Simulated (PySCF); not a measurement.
# What PBE and CCSD(T) cost for C2H6O2S

C2H6O2S has 11 atoms, and is taken here with a charge of +1 and with spin multiplicity 2. A run at the CCSD(T)/6-31G* level (86 basis functions) took 91 s in PySCF, on 1 thread of an Intel Xeon 6975P-C (Granite Rapids). Every run below took under five minutes.

Neighbour distances: S–O 1.44 Å, C–S 1.77 Å, C–H 1.09 Å. Single points, computed with PySCF 2.14.0. Settings: 6-31G* (86 functions); unrestricted. Hardware for each run: 1 thread of an Intel Xeon 6975P-C (Granite Rapids).

| Method | Energy (hartree) | Correlation energy (hartree) | Wall time | Notes |
| --- | --- | --- | --- | --- |
| PBE | −627.57190 | – | 26 s |  |
| SVWN5 | −624.81665 | – | 16 s |  |
| M06-L | −627.97431 | – | 50 s |  |
| r²SCAN | −627.85488 | – | 51 s |  |
| B3LYP | −628.00553 | – | 34 s |  |
| PBE0 | −627.60133 | – | 32 s |  |
| CCSD(T) | −626.81191 | −0.81536 | 91 s | 9 frozen orbitals |

With matching settings and hardware, r²SCAN took about 1.9 times as long as PBE, PBE0 about 1.2 times and CCSD(T) about 3.5 times.

The CCSD(T) run was launched with `OMP_NUM_THREADS=1 python calc.py`.

Each time is the wall time of a single run on a shared host, where other jobs can slow it. The results hold for the settings shown, and need not be converged.
